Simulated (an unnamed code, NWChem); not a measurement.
# BH2SF3: results and run times by method

BH2SF3 has 7 atoms, and is taken here as neutral and with spin multiplicity 1. A run at the B3LYP/6-31G* level (83 basis functions) needed 24 s in NWChem, on 1 thread of an Intel Xeon 6975P-C (Granite Rapids).

Neighbour distances: B–S 2.12 Å, B–F 1.35 to 1.36 Å, S–H 1.32 Å. Single points with forces, run with NWChem 7.3.0. Each one ran with 1 thread of an Intel Xeon 6975P-C (Granite Rapids).

| Method | Basis | Energy (hartree) | HOMO–LUMO gap (eV) | Dipole (D) | Wall time | Notes |
| --- | --- | --- | --- | --- | --- | --- |
| HF | 3-21G (53 functions) | −718.15288 | 16.69 | 4.37 | 2.0 s |  |
| B3LYP | 6-31G* (83 functions) | −723.92731 | 8.41 | 4.09 | 24 s | Cartesian functions |

No ratio is drawn from the two times, since the runs differ in settings.

The starting geometry is the same as above. Geometry optimisation, computed with the unnamed code. Settings: def2-SVP (84 functions); no search from other starts; PBE-D4. Result: energy −723.08588 hartree, HOMO–LUMO gap 6.27 eV, dipole 2.32 D.

The B3LYP/6-31G* run was launched with `python run.py`.

Times are wall-clock times, each measured once on a shared host, where other jobs can slow it. The unnamed code was a development build of December 2026. The results hold for the settings shown, and need not be converged.
